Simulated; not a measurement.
# Timings for MgLa3Ti4O12: PBE and r²SCAN

The system is a crystal of composition MgLa3Ti4O12. A run at the r²SCAN level (20 atoms, 4×6×6 k mesh) took 3.3 min, on 2 threads of an Arm Neoverse V2. Every run below took under five minutes.

Cell: 20 atoms, space group Amm2, edges of 7.932, 5.516 and 5.516 Å, angles of 90.2°, 90° and 90°, 12.07 Å³ per atom. Single points with forces, stress, populations and field gradients, computed with an electronic-structure code. Settings: a 4×6×6 k mesh; no spin polarisation. Each run used 2 threads of an Arm Neoverse V2.
- PBE (plane waves to 420 eV with PAW): 89 s; no gap, pressure −1.1 GPa, largest force 0.153 eV/Å
- r²SCAN (plane waves to 500 eV with PAW): 3.3 min; no gap, pressure −4.3 GPa, largest force 0.198 eV/Å

No cost ratio is given, since the runs differ in settings.

The r²SCAN run was launched with `dft run input.yaml --threads 2 --pin off --max-ram 5120MiB --backend cpu --events-out ev --progress --plain --runs-dir out`.

Each time is the wall time of a single run on a host shared with other jobs, which makes it rough. The times of the program are those of a development build of December 2026. The results hold for the settings shown, and need not be converged.
